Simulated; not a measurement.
# C4H8O3: results and run times by method

C4H8O3 (SMILES COCCOC=O) has 15 atoms, and is taken here as neutral and with spin multiplicity 1. A run at the CCSD(T)/def2-TZVPP level (329 basis functions) needed 12 s, on one NVIDIA H100 GPU and 2 threads of an AMD EPYC 7R13 (Zen 3). Every run below took under a minute.

Neighbour distances: C–O 1.20 to 1.44 Å, C–C 1.51 Å, C–H 1.09 to 1.10 Å. Single points, run with an electronic-structure code. Each run used one NVIDIA H100 GPU and 2 threads of an AMD EPYC 7R13 (Zen 3).

| Method | Basis | Energy (hartree) | Correlation energy (hartree) | HOMO–LUMO gap (eV) | Dipole (D) | Wall time | Notes |
| --- | --- | --- | --- | --- | --- | --- | --- |
| PBE-D4 | def2-TZVPP (329 functions) | −382.61682 | – | 4.77 | 1.21 | 3.8 s | also forces |
| r²SCAN-D4 | def2-TZVPP (329 functions) | −382.84899 | – | 5.34 | 1.25 | 5.5 s | also forces |
| B3LYP-D4 | def2-TZVPP (329 functions) | −383.07551 | – | 6.94 | 1.24 | 4.5 s | also forces |
| PBE0-D4 | def2-TZVPP (329 functions) | −382.62957 | – | 7.47 | – | 2.9 s |  |
| ωB97X-V | def2-TZVPP (329 functions) | −382.93331 | – | 12.32 | – | 6.5 s |  |
| B2PLYP | def2-TZVPP (329 functions) | −382.76278 | – | – | – | 5.5 s | 7 frozen orbitals |
| MP2 | def2-QZVPP (639 functions) | −382.34742 | −1.47083 | – | – | 6.0 s | 7 frozen orbitals |
| CCSD(T) | def2-TZVPP (329 functions) | −382.32478 | −1.46573 | – | – | 12 s | 7 frozen orbitals |

No ratio to PBE-D4/def2-TZVPP is drawn for the higher levels, because of different settings or a GPU on a shared host.

The CCSD(T)/def2-TZVPP run was launched with `dft run in.yaml --threads 2 --pin off --events-out ev --progress --plain --max-ram 32768MiB --backend cuda --devices 0, --max-vram 18GiB`.

Each time is the wall time of a single run on a shared host, where other jobs can slow it. Other jobs may have used the GPU too. The times of the program are those of a development build of December 2026. Unless noted, its times include a search for a lower state from other starts. Results belong to these settings; their convergence is not shown here.
